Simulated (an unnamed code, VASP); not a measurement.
# Timings for Zr2S2: PBE and r²SCAN

The system is a wire of composition Zr2S2. A run at the r²SCAN level (4 atoms, 1×1×14 k mesh) needed 23 min in VASP, with 1 MPI rank on an Intel Xeon Platinum 8488C (Sapphire Rapids).

Starting cell: 4 atoms, edges of 11.500, 9.300 and 4.706 Å, angles of 90°. Relaxation of the atoms and part of the cell, computed with the unnamed code. Further output: populations and fields on a grid. Settings: plane waves to 420 eV with PAW; a 1×1×14 k mesh; spin-polarised; PBE. Result: no gap, net moment 0.16 μB.

Another structure of this composition: 4 atoms, edges of 11.500, 9.300 and 4.923 Å, angles of 90°. Single point with forces, stress and populations, run with VASP 6.6.1. Settings: plane waves to 520 eV with PAW (S, Zr_sv); a 1×1×14 k mesh; spin-polarised. r²SCAN took 23 min with 1 MPI rank on an Intel Xeon Platinum 8488C (Sapphire Rapids). Result: no gap, largest force 0.008 eV/Å, net moment 2.57 μB.

The time of r²SCAN includes a first step with PBE, which took 4.3 min. A busy host probably lengthened the run of r²SCAN.

Each step of the r²SCAN run was launched with `mpirun -np 1 vasp_std > vasp.out`.

Times are wall-clock times, each measured once on a shared host, where other jobs can slow it. The 1×1×14 mesh is coarse, and a denser one would cost more. Some runs may not have reached the lowest state. The results hold for the settings shown, and need not be converged.
